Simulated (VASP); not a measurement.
# Cs3Sc2Br9 at 2 levels of theory: results, times and hardware

The system is a periodic cell of composition Cs3Sc2Br9. A run at the r²SCAN level (28 atoms, 4×4×2 k mesh) took 6.9 min in VASP, on one NVIDIA H100 GPU and 1 MPI rank on an AMD EPYC 7R13 (Zen 3).

Cell: 28 atoms, space group P6_3/mmc, edges of 7.755, 7.755 and 19.439 Å, angles of 90°, 90° and 120°, 36.16 Å³ per atom. Single points with forces, stress and field gradients, computed with VASP 6.6.1. Settings: plane waves to 520 eV with PAW (Br, Cs_sv, Sc_sv); a 4×4×2 k mesh; no spin polarisation. Each one ran with one NVIDIA H100 GPU and 1 MPI rank on an AMD EPYC 7R13 (Zen 3).
- PBE: 3.6 min; gap 2.95 eV, pressure 0.7 GPa, largest force 0.048 eV/Å
- r²SCAN: 6.9 min; gap 3.37 eV, pressure 0.0 GPa, largest force 0.010 eV/Å

No ratio is drawn from the two times, because of a GPU on a shared host. From PBE to r²SCAN the gap goes from 2.95 to 3.37 eV. The time of r²SCAN includes a first step with PBE, which took 2.3 min.

Each step of the r²SCAN run was launched with `mpirun -np 1 vasp_std > vasp.out`.

Each time is the wall time of a single run on a shared host, where other jobs can slow it. Other jobs may have used the GPU too. Gaps are read on the k mesh, which can miss the band edges. Results belong to these settings; their convergence is not shown here.
